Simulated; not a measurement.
# The cost of calculations on C2H8AlBrGe

C2H8AlBrGe (SMILES [CH3][AlH-]1[Br+][CH]1[GeH3]) has 13 atoms, and is taken here as neutral and with spin multiplicity 1. A run at the r²SCAN-D4/def2-SVP level (150 basis functions) took 6.6 s, on 2 threads of an Intel Xeon at 2.5 GHz (Skylake/Cascade Lake).

Neighbour distances include: Al–Br 2.50 Å, C–Br 2.05 Å, Ge–C 1.97 Å, Al–C 1.98 to 2.02 Å. Single points, computed with an electronic-structure code. Each run used 2 threads of an Intel Xeon at 2.5 GHz (Skylake/Cascade Lake).
- r²SCAN-D4 (def2-SVP, 150 functions; no search from other starts): 6.6 s; energy −4973.80681 hartree, HOMO–LUMO gap 4.95 eV
- HF (STO-3G, 63 functions): 1.7 s; energy −4914.95342 hartree

No ratio is drawn from the two times, since the runs differ in settings.

The r²SCAN-D4/def2-SVP run was launched with `dft run input.yaml --threads 2 --pin off --max-ram 5220MiB --events-out events.jsonl --progress --plain --runs-dir runs`.

Times are wall-clock times, each measured once on a shared host, where other jobs can slow it. The times of the program are those of a development build of December 2026. Unless noted, its times include a search for a lower state from other starts. The results hold for the settings shown, and need not be converged.
